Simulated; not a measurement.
# How long does ωB97X take for CH3Cl3OSn?

CH3Cl3OSn has 9 atoms, and is taken here with a charge of −1 and with spin multiplicity 2. A run at the ωB97X/def2-SVP level (123 basis functions) took 11 s, on 4 threads of an Arm Neoverse V1.

Neighbour distances: Sn–Cl 2.28 to 2.30 Å, Sn–O 1.93 Å, C–O 1.42 Å, C–H 1.09 to 1.10 Å. Single points, run with an electronic-structure code. Settings: unrestricted. Each run used 4 threads of an Arm Neoverse V1.

| Method | Basis | Energy (hartree) | Wall time | Notes |
| --- | --- | --- | --- | --- |
| SVWN5 | x2c-TZVPPall (290 functions) | −7665.61121 | 4.3 s |  |
| ωB97X | def2-SVP (123 functions) | −1709.66974 | 11 s | core potential; also forces |

No ratio is drawn from the two times, since the runs differ in settings.

The ωB97X/def2-SVP run was launched with `dft run in.yaml --threads 4 --pin off --events-out ev --progress --plain --max-ram 11315MiB`.

Each time is the wall time of a single run on a shared host, where other jobs can slow it. The times of the program are those of a development build of December 2026. Unless noted, its times include a search for a lower state from other starts. Results belong to these settings; their convergence is not shown here.
